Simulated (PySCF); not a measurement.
# What B97-D and PBE0 cost for C6H8F3

C6H8F3 (SMILES C=C([C+](C)C)C(F)(F)F) has 17 atoms, and is taken here with a charge of +1 and with spin multiplicity 1. A TDDFT calculation at the PBE0/def2-SVPD level (253 basis functions) needed 64 s in PySCF, on 1 thread of an Arm Neoverse V1. Every run below took under five minutes.

Neighbour distances: C–F 1.32 to 1.34 Å, C–C 1.35 to 1.54 Å, C–H 1.08 to 1.10 Å. TDDFT calculations with polarisability, computed with PySCF 2.14.0 (with in-house routines). Settings: density fitting. Each one ran with 1 thread of an Arm Neoverse V1.

| Method | Basis | Lowest singlet excitation (eV) | HOMO–LUMO gap (eV) | Wall time | Notes |
| --- | --- | --- | --- | --- | --- |
| B97-D | pcSseg-1 (193 functions) | 4.24 | 3.47 | 27 s | 6 singlets and 5 triplets; Tamm–Dancoff; continuum solvent, chloroform |
| KT2 | IGLO-II (246 functions) | 4.30 | 3.51 | 38 s | 6 singlets and 5 triplets; continuum solvent, dichloromethane |
| PBE0 | def2-SVPD (253 functions) | 4.69 | 5.39 | 64 s | 6 singlets and 2 triplets; also fields on a grid |

No ratio to B97-D/pcSseg-1 is drawn for PBE0/def2-SVPD, since the runs differ in settings.

Times are wall-clock times, each measured once on a host shared with other jobs, which makes it rough. Results belong to these settings; their convergence is not shown here.
